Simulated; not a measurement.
# Timings for RhI3: PBE, HSE06 and more

The system is a crystal of composition RhI3. A run at the HSE06 level (8 atoms, 4×4×2 k mesh) finished in 8.2 min, on 4 threads of an Arm Neoverse N1. Every run below took under ten minutes.

Cell: 8 atoms, space group C2/m, edges of 6.798, 6.798 and 6.836 Å, angles of 98.8°, 98.8° and 120°, 32.55 Å³ per atom. Single points with forces, stress and bands on a path, computed with an electronic-structure code. Settings: no spin polarisation. Hardware for each run: 4 threads of an Arm Neoverse N1.
- PBE (plane waves to 420 eV with PAW; 4×4×4 mesh): 32 s; gap 0.96 eV, pressure 1.6 GPa, largest force 0.024 eV/Å
- r²SCAN (plane waves to 500 eV with PAW; 4×4×4 mesh): 37 s; gap 1.21 eV, pressure 1.0 GPa, largest force 0.008 eV/Å
- HSE06 (plane waves to 420 eV with PAW; 4×4×2 mesh; also fields on a grid): 8.2 min; gap 1.97 eV, pressure 0.1 GPa, largest force 0.265 eV/Å
- PBE0 (plane waves to 420 eV with PAW; 4×4×2 mesh): 8.1 min; gap 2.67 eV, pressure 0.1 GPa, largest force 0.256 eV/Å

No ratio to PBE is drawn for r²SCAN, HSE06 or PBE0, since the runs differ in settings.

Starting cell: 8 atoms, space group C2/m, edges of 6.760, 6.760 and 6.822 Å, angles of 98.5°, 98.5° and 120°, 32.26 Å³ per atom. Relaxation of cell and atoms, run with an electronic-structure code. Settings: plane waves to 500 eV with PAW; a 4×4×4 k mesh; no spin polarisation. r²SCAN+rVV10 took 2.0 min on 4 threads of an Arm Neoverse V2. Result: relaxed volume 32.56 Å³/atom, gap 1.20 eV.

The HSE06 run was launched with `dft run input.yaml --threads 4 --pin off --max-ram 5529MiB --backend cpu --events-out ev --progress --plain --runs-dir out`.

Times are wall-clock times, each measured once on a host shared with other jobs, which makes it rough. The times of the program are those of a development build of December 2026. Gaps are read on the k mesh, which can miss the band edges. The results hold for the settings shown, and need not be converged.
